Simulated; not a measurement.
# GeSiH4Cl2 at 11 levels of theory: results, times and hardware

GeSiH4Cl2 (SMILES Cl[SiH](Cl)[GeH3]) has 8 atoms, and is taken here as neutral and with spin multiplicity 1. A run at the CCSD(T)/def2-TZVPP level (230 basis functions) finished in 74 s, on 4 threads of an Intel Xeon at 2.8 GHz. Every run below took under five minutes.

Neighbour distances: Ge–Si 2.38 Å, Si–Cl 2.05 Å, Ge–H 1.53 to 1.54 Å, Si–H 1.48 Å. Single points, run with an electronic-structure code. Hardware for each run: 4 threads of an Intel Xeon at 2.8 GHz.

| Method | Basis | Energy (hartree) | Correlation energy (hartree) | HOMO–LUMO gap (eV) | Dipole (D) | Wall time | Notes |
| --- | --- | --- | --- | --- | --- | --- | --- |
| BLYP-D4 | def2-TZVPP (230 functions) | −3289.49192 | – | 5.81 | – | 2.2 s |  |
| revPBE-D4 | def2-TZVPP (230 functions) | −3289.06815 | – | 5.84 | – | 2.0 s |  |
| B97M-V | def2-TZVPP (230 functions) | −3288.74469 | – | 6.39 | – | 7.0 s |  |
| r²SCAN-D4 | def2-TZVPP (230 functions) | −3289.34754 | – | 6.36 | 1.37 | 4.2 s | also forces |
| CAM-B3LYP-D4 | def2-TZVPP (230 functions) | −3289.59909 | – | 10.20 | – | 3.9 s |  |
| HSE06-D4 | def2-TZVPP (230 functions) | −3288.73807 | – | 7.05 | – | 3.9 s |  |
| PBE0-D4 | def2-TZVPP (230 functions) | −3288.76032 | – | 7.82 | – | 4.2 s |  |
| B2PLYP | def2-TZVPP (230 functions) | −3288.68678 | – | – | – | 4.8 s | 24 frozen orbitals |
| MP2 | def2-QZVPP (419 functions) | −3286.92025 | −1.07376 | – | – | 19 s | 24 frozen orbitals |
| RPA@PBE | def2-TZVPP (230 functions) | −3286.97425 | −1.27368 | – | – | 3.7 s | 24 frozen orbitals |
| CCSD(T) | def2-TZVPP (230 functions) | −3286.61671 | −0.84701 | – | – | 74 s | 24 frozen orbitals |

With matching settings and hardware, B2PLYP/def2-TZVPP took about 2.2 times as long as BLYP-D4/def2-TZVPP, RPA@PBE/def2-TZVPP about 1.7 times and CCSD(T)/def2-TZVPP about 34 times. No ratio to BLYP-D4/def2-TZVPP is drawn for r²SCAN-D4/def2-TZVPP or MP2/def2-QZVPP, since the runs differ in settings.

The CCSD(T)/def2-TZVPP run was launched with `dft run in.yaml --threads 4 --pin off --events-out ev --progress --plain --max-ram 10444MiB`.

Each time is the wall time of a single run on a host shared with other jobs, which makes it rough. The program was a development build of December 2026, and later builds may differ in speed. Unless noted, its times include a search for a lower state from other starts. Results belong to these settings; their convergence is not shown here.
